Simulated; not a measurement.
# Timings for C2H4BBrSn: LDA, CCSD(T) and more

C2H4BBrSn (SMILES BrC1=C[B]1[SnH3]) has 9 atoms, and is taken here as neutral and with spin multiplicity 1. A run at the CCSD(T)/def2-TZVPP level (247 basis functions) needed 4.6 min, on 4 threads of an Intel Xeon Platinum 8259CL (Cascade Lake).

Neighbour distances include: B–Sn 2.21 Å, C–Br 1.85 Å, C–C 1.34 Å, B–C 1.47 to 1.48 Å. Single points, run with an electronic-structure code. Settings: core potential. Each one ran with 4 threads of an Intel Xeon Platinum 8259CL (Cascade Lake).

| Method | Basis | Energy (hartree) | Correlation energy (hartree) | HOMO–LUMO gap (eV) | Dipole (D) | Wall time | Notes |
| --- | --- | --- | --- | --- | --- | --- | --- |
| LDA | def2-TZVPP (247 functions) | −2886.96894 | – | 4.66 | – | 2.5 s |  |
| revPBE-D4 | def2-TZVPP (247 functions) | −2891.69807 | – | 4.80 | – | 3.8 s |  |
| B97M-V | def2-TZVPP (247 functions) | −2891.44091 | – | 5.42 | – | 13 s |  |
| r²SCAN-D4 | def2-TZVPP (247 functions) | −2891.88050 | – | 5.28 | 1.34 | 7.5 s | also forces |
| HSE06-D4 | def2-TZVPP (247 functions) | −2891.45733 | – | 6.16 | – | 7.5 s |  |
| PBE0-D4 | def2-TZVPP (247 functions) | −2891.46159 | – | 6.93 | – | 6.0 s |  |
| ωB97X-V | def2-TZVPP (247 functions) | −2891.59671 | – | 11.28 | – | 16 s |  |
| B2PLYP | def2-TZVPP (247 functions) | −2891.18550 | – | – | – | 11 s | 16 frozen orbitals |
| MP2 | def2-QZVPP (462 functions) | −2890.08479 | −1.55783 | – | – | 39 s | 16 frozen orbitals |
| RPA@PBE | def2-TZVPP (247 functions) | −2889.95548 | −1.54747 | – | – | 6.5 s | 16 frozen orbitals |
| CCSD(T) | def2-TZVPP (247 functions) | −2889.54118 | −1.06918 | – | – | 4.6 min | 16 frozen orbitals |

At the same numerical settings on the same kind of machine, B2PLYP/def2-TZVPP took about 4.4 times as long as LDA/def2-TZVPP, RPA@PBE/def2-TZVPP about 2.6 times and CCSD(T)/def2-TZVPP about 110 times. No ratio to LDA/def2-TZVPP is drawn for r²SCAN-D4/def2-TZVPP or MP2/def2-QZVPP, since the runs differ in settings.

Each time is the wall time of a single run on a host shared with other jobs, which makes it rough. The times of the program are those of a development build of December 2026. Unless noted, its times include a search for a lower state from other starts. Results belong to these settings; their convergence is not shown here.
